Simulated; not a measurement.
# What PBE and HSE06 cost for SrPb3

The system is a crystal of composition SrPb3. A run at the HSE06 level (4 atoms, 6×6×6 k mesh) took 23 min, on 2 threads of an Arm Neoverse V1.

Cell: 4 atoms, space group Pm-3m, edges of 5.053 Å, angles of 90°, 32.25 Å³ per atom. Single points with forces, stress, populations and fields on a grid, run with an electronic-structure code. Settings: plane waves to 420 eV with PAW; no spin polarisation.

| Method | k mesh | Gap (eV) | Pressure (GPa) | Wall time | Hardware | Notes |
| --- | --- | --- | --- | --- | --- | --- |
| PBE | 7×7×7 | none | 0.0 | 1.6 s | 2 threads, Intel Xeon 6975P-C (Granite Rapids) |  |
| PBEsol | 8×8×8 | none | −2.3 | 46 s | 1 thread, Arm Neoverse V1 | also bands on a path, DOS and Bader charges |
| HSE06 | 6×6×6 | none | −1.1 | 23 min | 2 threads, Arm Neoverse V1 | also bands on a path and DOS |

No ratio to PBE is drawn for HSE06, since the runs differ in hardware and settings.

Starting cell: 4 atoms, space group Pm-3m, edges of 5.018 Å, angles of 90°, 31.59 Å³ per atom. Relaxation of cell and atoms, run with an electronic-structure code. Settings: plane waves to 500 eV with PAW; an 8×8×8 k mesh; no spin polarisation. r²SCAN took 19 s on 1 thread of an AMD EPYC 9R45 (Zen 5). Result: relaxed volume 31.38 Å³/atom, no gap.

The HSE06 run was launched with `dft run input.yaml --threads 2 --pin off --max-ram 5120MiB --backend cpu --events-out ev --progress --plain --runs-dir out`.

Each time is the wall time of a single run on a host shared with other jobs, which makes it rough. The program was a development build of December 2026, and later builds may differ in speed. Results belong to these settings; their convergence is not shown here.
